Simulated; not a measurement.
# The cost of calculations on RbGeCl3

The system is a crystal of composition RbGeCl3. A relaxation of cell and atoms at the r²SCAN+rVV10 level (10 atoms, 4×4×4 k mesh) needed 32 s, on 4 threads of an Arm Neoverse V2.

Starting cell: 10 atoms, space group I4/mcm, edges of 7.329 Å, angles of 120.4°, 120.4° and 89.3°, 27.65 Å³ per atom. Relaxation of cell and atoms, run with an electronic-structure code. Settings: plane waves to 500 eV with PAW; a 4×4×4 k mesh; no spin polarisation. r²SCAN+rVV10 took 32 s on 4 threads of an Arm Neoverse V2. Result: relaxed volume 27.79 Å³/atom, gap 0.86 eV.

Starting cell: 10 atoms, space group I4/mcm, edges of 7.618 Å, angles of 120.2°, 120.2° and 89.7°, 31.19 Å³ per atom. Relaxation of cell and atoms, computed with an electronic-structure code. Settings: plane waves to 420 eV with PAW; a 4×4×4 k mesh; no spin polarisation. PBEsol took 24 s on 4 threads of an Arm Neoverse V2. Result: relaxed volume 27.65 Å³/atom, gap 0.65 eV.

The r²SCAN+rVV10 run was launched with `dft run input.yaml --threads 4 --pin off --max-ram 4608MiB --backend cpu --events-out ev --progress --plain --runs-dir out`.

Each time is the wall time of a single run on a host shared with other jobs, which makes it rough. The times of the program are those of a development build of December 2026. Gaps are read on the k mesh, which can miss the band edges. Results belong to these settings; their convergence is not shown here.
